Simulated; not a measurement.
CH3AlBrF: results and run times by method

CH3AlBrF (SMILES F[CH2][AlH][Br]) has 7 atoms, and is taken here as neutral and with spin multiplicity 1. A run at the CCSD(T)/def2-TZVPP level (194 basis functions) needed 49 s, on 2 threads of an Intel Xeon Platinum 8581C (Emerald Rapids). Every run below took under a minute.

Neighbour distances include: Al–Br 2.25 Å, Al–C 1.98 Å, C–F 1.39 Å, Al–H 1.58 Å. Single points, run with an electronic-structure code. Each run used 2 threads of an Intel Xeon Platinum 8581C (Emerald Rapids).

Method     Basis                       Energy (hartree)  Correlation energy (hartree)  HOMO–LUMO gap (eV)  Dipole (D)  Wall time  Notes
LDA        def2-TZVPP (194 functions)  −2950.82472       –                             4.23                –           1.1 s
BLYP-D4    def2-TZVPP (194 functions)  −2956.46220       –                             4.37                –           1.6 s
B97M-V     def2-TZVPP (194 functions)  −2955.89706       –                             4.92                –           6.0 s
r²SCAN-D4  def2-TZVPP (194 functions)  −2956.34489       –                             4.97                2.29        3.4 s      also forces
HSE06-D4   def2-TZVPP (194 functions)  −2955.89059       –                             5.71                –           2.4 s
PBE0-D4    def2-TZVPP (194 functions)  −2955.89876       –                             6.48                –           2.8 s
ωB97X-V    def2-TZVPP (194 functions)  −2956.13161       –                             10.76               –           4.8 s
B2PLYP     def2-TZVPP (194 functions)  −2955.86253       –                             –                   –           3.4 s      16 frozen orbitals
MP2        def2-QZVPP (363 functions)  −2954.69681       −1.12729                      –                   –           14 s       16 frozen orbitals
RPA@PBE    def2-TZVPP (194 functions)  −2954.66599       −1.21120                      –                   –           3.4 s      16 frozen orbitals
CCSD(T)    def2-TZVPP (194 functions)  −2954.32734       −0.82048                      –                   –           49 s       16 frozen orbitals

With matching settings and hardware, B2PLYP/def2-TZVPP took about 3.2 times as long as LDA/def2-TZVPP, RPA@PBE/def2-TZVPP about 3.2 times and CCSD(T)/def2-TZVPP about 47 times. No ratio to LDA/def2-TZVPP is drawn for r²SCAN-D4/def2-TZVPP or MP2/def2-QZVPP, since the runs differ in settings.

The CCSD(T)/def2-TZVPP run was launched with:
    dft run in.yaml --threads 2 --pin off --events-out ev --progress --plain --max-ram 4352MiB

Times are wall-clock times, each measured once on a shared host, where other jobs can slow it. The program was a development build of December 2026, and later builds may differ in speed. Unless noted, its times include a search for a lower state from other starts. The results hold for the settings shown, and need not be converged.
